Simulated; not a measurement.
# AlSi2NH8O2 at 2 levels of theory: results, times and hardware

AlSi2NH8O2 has 14 atoms, and is taken here as neutral and with spin multiplicity 1. A run at the r²SCAN-D4/def2-SVP level (136 basis functions) finished in 3.9 s, on 2 threads of an Arm Neoverse V1.

Neighbour distances include: Al–Si 2.67 Å, Si–O 1.63 to 1.71 Å, Al–O 1.64 to 1.99 Å, Si–N 1.70 Å. Single points, computed with an electronic-structure code. Each run used 2 threads of an Arm Neoverse V1.

| Method | Basis | Energy (hartree) | HOMO–LUMO gap (eV) | Wall time | Notes |
| --- | --- | --- | --- | --- | --- |
| r²SCAN-D4 | def2-SVP (136 functions) | −1031.00621 | 4.93 | 3.9 s | no search from other starts |
| HF | STO-3G (50 functions) | −1016.44095 | – | 0.48 s |  |

No ratio is drawn from the two times, since the runs differ in settings.

The r²SCAN-D4/def2-SVP run was launched with `dft run input.yaml --threads 2 --pin off --max-ram 6090MiB --events-out events.jsonl --progress --plain --runs-dir runs`.

Times are wall-clock times, each measured once on a shared host, where other jobs can slow it. The program was a development build of December 2026, and later builds may differ in speed. Unless noted, its times include a search for a lower state from other starts. The results hold for the settings shown, and need not be converged.
